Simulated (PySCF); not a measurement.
# CH3ClSi: results and run times by method

The system is CH3ClSi in a periodic box. A run at the G₀W₀@PBE0 level (6 atoms, 1×1×1 k mesh) took 31 s in PySCF, on 2 threads of an Intel Xeon Platinum 8259CL (Cascade Lake), building on an earlier run. Every run below took under a minute.

Cell: 6 atoms, edges of 13.000, 12.000 and 12.000 Å, angles of 90°. Single points, run with PySCF 2.14.0. Settings: Gaussian basis pob-tzvp-rev2 (all-electron); a 1×1×1 k mesh; no spin polarisation; integrals read from an earlier run. Each one ran with 2 threads of an Intel Xeon Platinum 8259CL (Cascade Lake).
- RPA@PBE (11 frozen bands; time includes a second solve with a finite-size correction): 41 s; correlation energy −2.549 eV/atom
- G₀W₀@PBE0 (11 frozen bands): 31 s; gap 8.54 eV

No ratio is drawn from the two times, because of a start from an earlier run. The 8.54 eV of G₀W₀@PBE0 is a quasiparticle gap; its starting point has 4.25 eV.

The G₀W₀@PBE0 run was launched with `OMP_NUM_THREADS=2 python -u run.py > log`.

Times are wall-clock times, each measured once on a host shared with other jobs, which makes it rough. Gaps lie between the cell's highest filled and lowest empty level on the k mesh. Results belong to these settings; their convergence is not shown here.
